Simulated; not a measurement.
# CClF3 at 2 levels of theory: results, times and hardware

CClF3 (SMILES FC(F)(F)Cl) has 5 atoms, and is taken here as neutral and with spin multiplicity 3, which need not be its ground state. A run at the PBE0/def2-TZVPD level (203 basis functions) took 35 s, on 1 thread of an Intel Xeon 6975P-C (Granite Rapids). Every run below took under a minute.

Neighbour distances: C–Cl 1.76 Å, C–F 1.32 Å. Single point, run with an electronic-structure code. Settings: def2-TZVPD (203 functions); unrestricted. PBE0 took 35 s on 1 thread of an Intel Xeon 6975P-C (Granite Rapids). Result: energy −797.27041 hartree.

Another geometry was used too. Neighbour distances: C–Cl 1.77 Å, C–F 1.32 Å. Single point, computed with an electronic-structure code. Settings: def2-SVP (74 functions); unrestricted; no search from other starts. r²SCAN-D4 took 6.9 s on 1 thread of an Intel Xeon 6975P-C (Granite Rapids). Result: energy −796.97686 hartree.

The PBE0/def2-TZVPD run was launched with `dft run input.yaml --threads 1 --pin off --max-ram 2610MiB --events-out events.jsonl --progress --plain --runs-dir runs`.

Each time is the wall time of a single run on a host shared with other jobs, which makes it rough. The times of the program are those of a development build of December 2026. Unless noted, its times include a search for a lower state from other starts. The results hold for the settings shown, and need not be converged.
